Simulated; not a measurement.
# LiAl2NH4 at 6 levels of theory: results, times and hardware

LiAl2NH4 has 8 atoms, and is taken here as neutral and with spin multiplicity 1. A run at the CCSD(T)/def2-TZVPP level (190 basis functions) finished in 38 s, on 2 threads of an Arm Neoverse V1. Every run below took under a minute.

Neighbour distances include: Al–Al 2.64 Å, Al–N 1.70 Å, Li–Al 2.66 Å, Li–N 1.87 Å. Single points, run with an electronic-structure code. Settings: def2-TZVPP (190 functions). Each one ran with 2 threads of an Arm Neoverse V1.
- PBE-D4: 2.6 s; energy −549.24159 hartree
- r²SCAN-D4: 5.5 s; energy −549.51296 hartree
- B3LYP-D4: 3.1 s; energy −549.67327 hartree
- PBE0-D4: 3.3 s; energy −549.29015 hartree, HOMO–LUMO gap 4.69 eV
- ωB97M-V: 12 s; energy −549.53314 hartree
- CCSD(T) (11 frozen orbitals): 38 s; energy −548.60411 hartree, correlation energy −0.48523 hartree

At the same numerical settings on the same kind of machine, r²SCAN-D4 took about 2.1 times as long as PBE-D4, ωB97M-V about 4.4 times and CCSD(T) about 14 times.

The CCSD(T) run was launched with `dft run in.yaml --threads 2 --pin off --events-out ev --progress --plain --max-ram 4352MiB`.

Times are wall-clock times, each measured once on a shared host, where other jobs can slow it. The times of the program are those of a development build of December 2026. Unless noted, its times include a search for a lower state from other starts. Results belong to these settings; their convergence is not shown here.
